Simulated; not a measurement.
# The cost of calculations on C64H8

The system is a slab of composition C64H8. A run at the HSE06 level (72 atoms, 2×2×1 k mesh) finished in 11 min, on 7 threads of an Arm Neoverse V2.

Starting cell: 72 atoms, edges of 5.026, 5.026 and 28.827 Å, angles of 90°. Relaxation of the atoms, computed with an electronic-structure code. Further output: populations. Settings: plane waves to 420 eV with PAW; a 3×3×1 k mesh; no spin polarisation. PBEsol took 2.8 min on 7 threads of an Arm Neoverse V2. Result: gap 2.87 eV.

Cell: 72 atoms, edges of 5.026, 5.026 and 28.827 Å, angles of 90°. Its atoms' positions may differ from those above. Single point with forces, populations and analysis of states, run with an electronic-structure code. Settings: plane waves to 420 eV with PAW; a 2×2×1 k mesh; no spin polarisation. HSE06 took 11 min on 7 threads of an Arm Neoverse V2. Result: gap 3.53 eV, largest force 0.364 eV/Å.

The HSE06 run was launched with `dft run in.yaml --threads 7 --pin off --max-ram 13300MiB --runs-dir r --events-out ev --progress --plain`.

Times are wall-clock times, each measured once on a shared host, where other jobs can slow it. The program was a development build of December 2026, and later builds may differ in speed. Gaps lie between the cell's highest filled and lowest empty level on the k mesh. The results hold for the settings shown, and need not be converged.
